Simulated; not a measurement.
# How long does CCSD(T) take for Si2N2H6SF2?

Si2N2H6SF2 (SMILES N[SiH](F)S[SiH](N)F) has 13 atoms, and is taken here as neutral and with spin multiplicity 1. A run at the CCSD(T)/def2-TZVPP level (334 basis functions) finished in 7.0 s, on one NVIDIA H100 GPU and 2 threads of an AMD EPYC 7R13 (Zen 3).

Neighbour distances include: Si–S 2.12 to 2.14 Å, Si–F 1.60 Å, Si–N 1.68 to 1.70 Å, Si–H 1.48 Å. Single points, run with an electronic-structure code. Each one ran with one NVIDIA H100 GPU and 2 threads of an AMD EPYC 7R13 (Zen 3).

| Method | Basis | Energy (hartree) | Correlation energy (hartree) | HOMO–LUMO gap (eV) | Dipole (D) | Wall time | Notes |
| --- | --- | --- | --- | --- | --- | --- | --- |
| PBE-D4 | def2-TZVPP (334 functions) | −1289.64156 | – | 6.06 | 3.40 | 2.3 s | also forces |
| r²SCAN-D4 | def2-TZVPP (334 functions) | −1290.21599 | – | 6.87 | 3.48 | 2.5 s | also forces |
| PBE0-D4 | def2-TZVPP (334 functions) | −1289.73951 | – | 8.32 | – | 1.6 s |  |
| ωB97M-V | def2-TZVPP (334 functions) | −1290.28345 | – | 12.06 | 3.46 | 4.2 s | also forces |
| ωB97X-V | def2-TZVPP (334 functions) | −1290.17627 | – | 12.64 | – | 2.6 s |  |
| B2PLYP | def2-TZVPP (334 functions) | −1289.87481 | – | – | – | 2.0 s | 19 frozen orbitals |
| MP2 | def2-QZVPP (618 functions) | −1288.62612 | −1.45260 | – | – | 3.5 s | 19 frozen orbitals |
| CCSD(T) | def2-TZVPP (334 functions) | −1288.55908 | −1.43073 | – | – | 7.0 s | 19 frozen orbitals |

No ratio to PBE-D4/def2-TZVPP is drawn for the higher levels, because of different settings or a GPU on a shared host.

The CCSD(T)/def2-TZVPP run was launched with `dft run in.yaml --threads 2 --pin off --events-out ev --progress --plain --max-ram 22528MiB --backend cuda --devices 0, --max-vram 18GiB`.

Times are wall-clock times, each measured once on a host shared with other jobs, which makes it rough. Other jobs may have used the GPU too. The times of the program are those of a development build of December 2026. Unless noted, its times include a search for a lower state from other starts. Results belong to these settings; their convergence is not shown here.
